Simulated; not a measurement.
# How long does r²SCAN take for C6H9Br?

C6H9Br (SMILES C=CC1(CBr)CC1) has 16 atoms, and is taken here as neutral and with spin multiplicity 1. A run at the r²SCAN-D4/def2-SVP level (161 basis functions) needed 2.4 s, on 4 threads of an Arm Neoverse V1. Every run below took under ten seconds.

Neighbour distances: C–Br 1.97 Å, C–C 1.32 to 1.51 Å, C–H 1.08 to 1.09 Å. Single points, run with an electronic-structure code. Each one ran with 4 threads of an Arm Neoverse V1.

| Method | Basis | Energy (hartree) | Wall time | Notes |
| --- | --- | --- | --- | --- |
| r²SCAN-D4 | def2-SVP (161 functions) | −2807.52534 | 2.4 s | no search from other starts |
| HF | STO-3G (57 functions) | −2774.26997 | 0.28 s |  |

No cost ratio is given, since the runs differ in settings.

The r²SCAN-D4/def2-SVP run was launched with `dft run input.yaml --threads 4 --pin off --max-ram 7830MiB --events-out events.jsonl --progress --plain --runs-dir runs`.

Times are wall-clock times, each measured once on a host shared with other jobs, which makes it rough. The times of the program are those of a development build of December 2026. Unless noted, its times include a search for a lower state from other starts. Results belong to these settings; their convergence is not shown here.
